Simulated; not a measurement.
Timings for C4H12O2Si: r²SCAN, CCSD(T) and more

C4H12O2Si (SMILES CC(C)O[SiH](C)O) has 19 atoms, and is taken here as neutral and with spin multiplicity 1. A run at the CCSD(T)/def2-SVP level (162 basis functions) took 62 s, on 4 threads of an Arm Neoverse V1.

Neighbour distances include: Si–O 1.66 to 1.67 Å, Si–C 1.86 Å, C–O 1.42 Å, C–C 1.52 to 1.53 Å. Single points, run with an electronic-structure code. Each one ran with 4 threads of an Arm Neoverse V1.

Method   Basis                       Energy (hartree)  Correlation energy (hartree)  Wall time  Notes
MP2      def2-TZVPP (396 functions)  −598.67841        −1.30551                      13 s       11 frozen orbitals
CCSD(T)  def2-SVP (162 functions)    −598.05224        −1.15254                      62 s       11 frozen orbitals

No cost ratio is given, since the runs differ in settings.

Another geometry was used too. Neighbour distances include: Si–O 1.62 to 1.63 Å, Si–C 1.90 Å, C–O 1.41 Å, C–C 1.53 Å. Single point, computed with an electronic-structure code. Settings: def2-SVP (162 functions); no search from other starts. r²SCAN-D4 took 2.6 s on 4 threads of an Arm Neoverse V1. Result: energy −599.15951 hartree.

The CCSD(T)/def2-SVP run was launched with:
    dft run input.yaml --threads 4 --pin off --max-ram 7830MiB --events-out events.jsonl --progress --plain --runs-dir runs

Times are wall-clock times, each measured once on a host shared with other jobs, which makes it rough. The times of the program are those of a development build of December 2026. Unless noted, its times include a search for a lower state from other starts. The results hold for the settings shown, and need not be converged.
